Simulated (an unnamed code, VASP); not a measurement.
# Li3TlSe2: results and run times by method

The system is a crystal of composition Li3TlSe2. A relaxation of cell and atoms at the r²SCAN+rVV10 level (6 atoms, 6×6×4 k mesh) finished in 25 s in the unnamed code, on 2 threads of an AMD EPYC 7R13 (Zen 3).

Starting cell: 6 atoms, space group P-3m1, edges of 4.318, 4.318 and 7.465 Å, angles of 90°, 90° and 120°, 20.09 Å³ per atom. Relaxation of cell and atoms, run with the unnamed code. Settings: plane waves to 500 eV with PAW; a 6×6×4 k mesh; no spin polarisation. r²SCAN+rVV10 took 25 s on 2 threads of an AMD EPYC 7R13 (Zen 3). Result: relaxed volume 20.48 Å³/atom, gap 1.20 eV.

The cell is the same as at the start above. Single point with forces, stress and fields on a grid, run with VASP 6.6.1. Settings: plane waves to 750 eV with PAW (Li_sv, Se, Tl_d); a 6×6×4 k mesh; no spin polarisation. PBEsol with 1 MPI rank on an Intel Xeon. Result: gap 0.86 eV, pressure 0.0 GPa, largest force 0.010 eV/Å.

The r²SCAN+rVV10 run was launched with `dft run input.yaml --threads 2 --pin off --max-ram 29491MiB --backend cpu --events-out ev --progress --plain --runs-dir out`.

Each time is the wall time of a single run on a shared host, where other jobs can slow it. The unnamed code was a development build of December 2026, and later builds may differ in speed. Gaps are read on the k mesh, which can miss the band edges. Results belong to these settings; their convergence is not shown here.
